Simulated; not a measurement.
The cost of calculations on Si2H3O2F2

Si2H3O2F2 (SMILES O[SiH][Si](O)(F)F) has 9 atoms, and is taken here as neutral and with spin multiplicity 2. A run at the CCSD(T)/def2-TZVPP level (250 basis functions) needed 17 s, on one NVIDIA H100 GPU and 2 threads of an AMD EPYC 7R13 (Zen 3). Every run below took under five minutes.

Neighbour distances include: Si–Si 2.33 Å, Si–F 1.59 to 1.60 Å, Si–O 1.62 to 1.65 Å, Si–H 1.49 Å. Single points, computed with an electronic-structure code. Settings: unrestricted.

Method     Basis                       Energy (hartree)  Correlation energy (hartree)  Dipole (D)  Wall time  Hardware                                            Notes
PBE-D4     def2-TZVPP (250 functions)  −930.66140        –                             0.94        6.5 s      2 threads, AMD EPYC 7R13 (Zen 3)                    also forces
r²SCAN-D4  def2-TZVPP (250 functions)  −931.10148        –                             1.00        12 s       2 threads, AMD EPYC 7R13 (Zen 3)                    also forces
B3LYP-D4   def2-TZVPP (250 functions)  −931.35284        –                             1.05        11 s       2 threads, AMD EPYC 7R13 (Zen 3)                    also forces
PBE0-D4    def2-TZVPP (250 functions)  −930.71320        –                             –           9.0 s      2 threads, AMD EPYC 7R13 (Zen 3)
ωB97M-V    def2-TZVPP (250 functions)  −931.17144        –                             1.10        27 s       2 threads, AMD EPYC 7R13 (Zen 3)                    also forces
B2PLYP     def2-TZVPP (250 functions)  −930.86554        –                             –           13 s       2 threads, AMD EPYC 7R13 (Zen 3)                    14 frozen orbitals
MP2        def2-QZVPP (458 functions)  −929.94002        −1.29118                      –           7.0 s      1 × NVIDIA H100 + 2 threads, AMD EPYC 7R13 (Zen 3)  14 frozen orbitals
CCSD(T)    def2-TZVPP (250 functions)  −929.85892        −1.24605                      –           17 s       1 × NVIDIA H100 + 2 threads, AMD EPYC 7R13 (Zen 3)  14 frozen orbitals

No ratio to PBE-D4/def2-TZVPP is drawn for the higher levels, because of different hardware or settings or searches for a lower state.

Neighbour distances at the start include: Si–Si 2.25 Å, Si–F 1.61 to 1.62 Å, Si–O 1.62 to 1.63 Å, Si–H 1.46 Å. Geometry optimisation, run with an electronic-structure code. Settings: def2-TZVP (216 functions); unrestricted. PBE0-D4 took 72 s on one NVIDIA H100 GPU and 2 threads of an AMD EPYC 7R13 (Zen 3). Result: energy −930.71002 hartree, dipole 2.05 D.

A busy host probably lengthened the run of PBE0-D4.

The CCSD(T)/def2-TZVPP run was launched with:
    dft run in.yaml --threads 2 --pin off --events-out ev --progress --plain --max-ram 32768MiB --backend cuda --devices 0, --max-vram 18GiB

Each time is the wall time of a single run on a shared host, where other jobs can slow it. Other jobs may have used the GPU too. The times of the program are those of a development build of December 2026. Unless noted, its times include a search for a lower state from other starts. The results hold for the settings shown, and need not be converged.
